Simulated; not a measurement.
# CH4SZn at 8 levels of theory: results, times and hardware

CH4SZn has 7 atoms, and is taken here with a charge of +1 and with spin multiplicity 2. A run at the CCSD(T)/def2-TZVPP level (193 basis functions) needed 1.8 min, on 4 threads of an Arm Neoverse V2. Every run below took under five minutes.

Neighbour distances: Zn–S 2.17 Å, C–S 1.82 Å, Zn–H 1.53 Å, C–H 1.09 Å. Single points, computed with an electronic-structure code. Settings: unrestricted. Each run used 4 threads of an Arm Neoverse V2.

| Method | Basis | Energy (hartree) | Correlation energy (hartree) | Wall time | Notes |
| --- | --- | --- | --- | --- | --- |
| PBE-D4 | def2-TZVPP (193 functions) | −2217.32382 | – | 3.6 s |  |
| r²SCAN-D4 | def2-TZVPP (193 functions) | −2217.75147 | – | 6.5 s |  |
| B3LYP-D4 | def2-TZVPP (193 functions) | −2217.89585 | – | 4.4 s |  |
| PBE0-D4 | def2-TZVPP (193 functions) | −2217.38112 | – | 4.0 s |  |
| ωB97M-V | def2-TZVPP (193 functions) | −2217.66488 | – | 14 s |  |
| B2PLYP | def2-TZVPP (193 functions) | −2217.36766 | – | 7.0 s | 15 frozen orbitals |
| MP2 | def2-QZVPP (347 functions) | −2216.22152 | −0.88185 | 39 s | 15 frozen orbitals |
| CCSD(T) | def2-TZVPP (193 functions) | −2216.12667 | −0.84219 | 1.8 min | 15 frozen orbitals |

No ratio to PBE-D4/def2-TZVPP is drawn for the higher levels, because of different settings or searches for a lower state.

The CCSD(T)/def2-TZVPP run was launched with `dft run in.yaml --threads 4 --pin off --events-out ev --progress --plain --max-ram 10444MiB`.

Times are wall-clock times, each measured once on a host shared with other jobs, which makes it rough. The times of the program are those of a development build of December 2026. Unless noted, its times include a search for a lower state from other starts. Results belong to these settings; their convergence is not shown here.
